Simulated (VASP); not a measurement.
# The cost of calculations on Li27F26

The system is a supercell of composition Li27F26 with a charge of +1 per cell. A run at the r²SCAN level (53 atoms, 3×3×3 k mesh) needed 6.3 min in VASP, on one NVIDIA H100 GPU and 1 MPI rank on an AMD EPYC 7R13 (Zen 3).

Cell: 53 atoms, edges of 8.545 Å, angles of 60°, 8.32 Å³ per atom. Single points with forces and stress, computed with VASP 6.6.1. Settings: plane waves to 520 eV with PAW (F, Li_sv); a 3×3×3 k mesh; no spin polarisation.

| Method | Largest force (eV/Å) | Wall time | Hardware | Notes |
| --- | --- | --- | --- | --- |
| PBE | 0.018 | 12 min | 1 MPI rank, Intel Xeon Platinum 8375C (Ice Lake) |  |
| r²SCAN | 0.036 | 6.3 min | 1 × NVIDIA H100 + 1 MPI rank, AMD EPYC 7R13 (Zen 3) | also field gradients |

No ratio is drawn from the two times, since the runs differ in hardware and settings. The time of r²SCAN includes a first step with PBE, which took 1.7 min.

Each step of the r²SCAN run was launched with `mpirun -np 1 vasp_std > vasp.out`.

Each time is the wall time of a single run on a host shared with other jobs, which makes it rough. Other jobs may have used the GPU too. Results belong to these settings; their convergence is not shown here.
